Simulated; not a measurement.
The cost of calculations on Hf6InO16

The system is a supercell of composition Hf6InO16 with a charge of −4 per cell. A run at the HSE06 level (23 atoms, 1×1×1 shifted k mesh) needed 16 s, on one NVIDIA H100 GPU and 2 threads of an AMD EPYC 7R13 (Zen 3).

Cell: 23 atoms, edges of 7.471, 6.784 and 7.336 Å, angles of 63.8°, 65.7° and 61.7°, 12.35 Å³ per atom. Single points with forces, run with an electronic-structure code. Settings: spin-polarised; total moment held. Each one ran with one NVIDIA H100 GPU and 2 threads of an AMD EPYC 7R13 (Zen 3).

Method  Basis                         k mesh         Gap (eV)  Largest force (eV/Å)  Net moment (μB)  Wall time
PBE     PAW (an earlier set), 420 eV  2×2×2 shifted  0.26      0.260                 1.00             7.3 s
r²SCAN  PAW (an earlier set), 500 eV  1×1×1 shifted  0.60      0.272                 1.00             8.2 s
HSE06   PAW (an earlier set), 420 eV  1×1×1 shifted  1.44      0.482                 1.00             16 s

No ratio to PBE is drawn for r²SCAN or HSE06, since the runs differ in settings. At one k point in this cell, the results of HSE06 may be off.

Times are wall-clock times, each measured once on a host shared with other jobs, which makes it rough. Other jobs may have used the GPU too. The times of the program are those of a development build of December 2026. With spin, its times can include a search for a lower state. Gaps lie between the cell's highest filled and lowest empty level on the k mesh. The 1×1×1 mesh is coarse, and a denser one would cost more. Results belong to these settings; their convergence is not shown here.
